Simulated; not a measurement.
# CH5BrSi2 at 4 levels of theory: results, times and hardware

CH5BrSi2 (SMILES [SiH3]C[Si]Br) has 9 atoms, and is taken here as neutral and with spin multiplicity 1. A run at the CCSD(T)/def2-SVP level (107 basis functions) needed 46 s, on 2 threads of an AMD EPYC (Zen 3).

Neighbour distances: Si–Br 2.29 Å, Si–C 1.90 Å, Si–H 1.49 Å, C–H 1.10 to 1.11 Å. Single points, computed with an electronic-structure code. Each one ran with 2 threads of an AMD EPYC (Zen 3).

| Method | Basis | Energy (hartree) | Correlation energy (hartree) | HOMO–LUMO gap (eV) | Dipole (D) | Wall time | Notes |
| --- | --- | --- | --- | --- | --- | --- | --- |
| PBE0 | def2-TZVPD (225 functions) | −3193.70257 | – | 4.11 | 2.03 | 38 s | also forces |
| MP2 | def2-TZVPP (233 functions) | −3191.78588 | −0.67777 | – | – | 35 s | 20 frozen orbitals |
| CCSD(T) | def2-SVP (107 functions) | −3191.16479 | −0.62089 | – | – | 46 s | 20 frozen orbitals |

No ratio to PBE0/def2-TZVPD is drawn for MP2/def2-TZVPP or CCSD(T)/def2-SVP, since the runs differ in settings.

Another geometry was used too. Neighbour distances: Si–Br 2.31 Å, Si–C 1.90 to 1.91 Å, Si–H 1.46 to 1.47 Å, C–H 1.09 Å. Single point, run with an electronic-structure code. Settings: def2-SVP (107 functions); no search from other starts. r²SCAN-D4 took 8.5 s on 2 threads of an AMD EPYC (Zen 3). Result: energy −3193.64362 hartree.

The CCSD(T)/def2-SVP run was launched with `dft run input.yaml --threads 2 --pin off --max-ram 4350MiB --events-out events.jsonl --progress --plain --runs-dir runs`.

Each time is the wall time of a single run on a host shared with other jobs, which makes it rough. The times of the program are those of a development build of December 2026. Unless noted, its times include a search for a lower state from other starts. The results hold for the settings shown, and need not be converged.
